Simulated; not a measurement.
# AlAsH2: results and run times by method

AlAsH2 has 4 atoms, and is taken here with a charge of +1 and with spin multiplicity 4, which need not be its ground state. A run at the CCSDTQ/cc-pVDZ level (55 basis functions) took 38 s, on one NVIDIA H100 GPU and 2 threads of an AMD EPYC 7R13 (Zen 3).

Neighbour distances: Al–As 2.47 Å, As–H 1.52 Å. Single points, computed with an electronic-structure code.

| Method | Basis | Energy (hartree) | Correlation energy (hartree) | Wall time | Hardware | Notes |
| --- | --- | --- | --- | --- | --- | --- |
| PBE | cc-pVTZ (105 functions) | −2478.63865 | – | 3.4 s | 1 × NVIDIA H100 + 2 threads, AMD EPYC 7R13 (Zen 3) | unrestricted |
| revPBE | cc-pVTZ (105 functions) | −2478.89127 | – | 4.5 s | 1 × NVIDIA H100 + 2 threads, AMD EPYC 7R13 (Zen 3) | unrestricted |
| r²SCAN | cc-pVTZ (105 functions) | −2479.08225 | – | 4.8 s | 1 × NVIDIA H100 + 2 threads, AMD EPYC 7R13 (Zen 3) | unrestricted; also forces |
| HF | cc-pVTZ (105 functions) | −2476.96399 | – | 9.5 s | 1 thread, AMD EPYC 7R13 (Zen 3) | unrestricted |
| B3LYP | cc-pVTZ (105 functions) | −2479.17425 | – | 2.6 s | 1 × NVIDIA H100 + 2 threads, AMD EPYC 7R13 (Zen 3) | unrestricted |
| PBE0 | cc-pVTZ (105 functions) | −2478.73002 | – | 2.6 s | 1 × NVIDIA H100 + 2 threads, AMD EPYC 7R13 (Zen 3) | unrestricted; also forces |
| ωB97M-V | cc-pVTZ (105 functions) | −2478.95738 | – | 4.7 s | 1 × NVIDIA H100 + 2 threads, AMD EPYC 7R13 (Zen 3) | unrestricted; also forces |
| B2PLYP | cc-pVTZ (105 functions) | −2478.57987 | – | 3.0 s | 1 × NVIDIA H100 + 2 threads, AMD EPYC 7R13 (Zen 3) | 19 frozen orbitals; unrestricted |
| RPA@PBE | cc-pVTZ (105 functions) | −2477.25566 | −0.32877 | 9.0 s | 1 × NVIDIA H100 + 2 threads, AMD EPYC 7R13 (Zen 3) | 19 frozen orbitals; unrestricted |
| CCSD(T) | cc-pVTZ (105 functions) | −2477.13942 | −0.17540 | 11 s | 1 × NVIDIA H100 + 2 threads, AMD EPYC 7R13 (Zen 3) | 19 frozen orbitals; unrestricted; also forces |
| CCSDT(Q) | cc-pVTZ (105 functions) | −2477.14105 | −0.17704 | 14 s | 1 × NVIDIA H100 + 2 threads, AMD EPYC 7R13 (Zen 3) | 19 frozen orbitals; unrestricted |
| CCSDTQ | cc-pVDZ (55 functions) | −2477.02578 | −0.14773 | 38 s | 1 × NVIDIA H100 + 2 threads, AMD EPYC 7R13 (Zen 3) | 19 frozen orbitals; restricted open-shell |

No ratio to PBE/cc-pVTZ is drawn for the higher levels, because of different settings or searches for a lower state. CCSDT(Q)/cc-pVTZ lies 1.63 millihartree below CCSD(T)/cc-pVTZ.

The CCSDTQ/cc-pVDZ run was launched with `dft run in.yaml --threads 2 --pin off --events-out ev --progress --plain --max-ram 16896MiB --backend cuda --devices 0, --max-vram 18GiB`.

Each time is the wall time of a single run on a shared host, where other jobs can slow it. Other jobs may have used the GPU too. The times of the program are those of a development build of December 2026. Unless noted, its times include a search for a lower state from other starts. The results hold for the settings shown, and need not be converged.
